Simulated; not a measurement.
Timings for Na2GaCl3: PBE and r²SCAN

The system is a crystal of composition Na2GaCl3. A run at the r²SCAN level (6 atoms, 6×6×2 k mesh) took 13 s, on 1 thread of an Arm Neoverse V1. Every run below took under a minute.

Cell: 6 atoms, space group P4/mmm, edges of 3.548, 3.548 and 10.779 Å, angles of 90°, 22.62 Å³ per atom. Single points with forces and stress, computed with an electronic-structure code. Settings: a 6×6×2 k mesh; no spin polarisation. Each run used 1 thread of an Arm Neoverse V1.

Method  Basis        Gap (eV)  Pressure (GPa)  Largest force (eV/Å)  Wall time  Notes
PBE     PAW, 420 eV  2.97      0.0             0.009                 47 s       also bands on a path, DOS, Bader charges, populations and fields on a grid
r²SCAN  PAW, 500 eV  3.42      −0.9            0.032                 13 s

No ratio is drawn from the two times, since the runs differ in settings.

The r²SCAN run was launched with:
    dft run input.yaml --threads 1 --pin off --max-ram 2560MiB --backend cpu --events-out ev --progress --plain --runs-dir out

Each time is the wall time of a single run on a host shared with other jobs, which makes it rough. The times of the program are those of a development build of December 2026. Gaps are read on the k mesh, which can miss the band edges. Results belong to these settings; their convergence is not shown here.
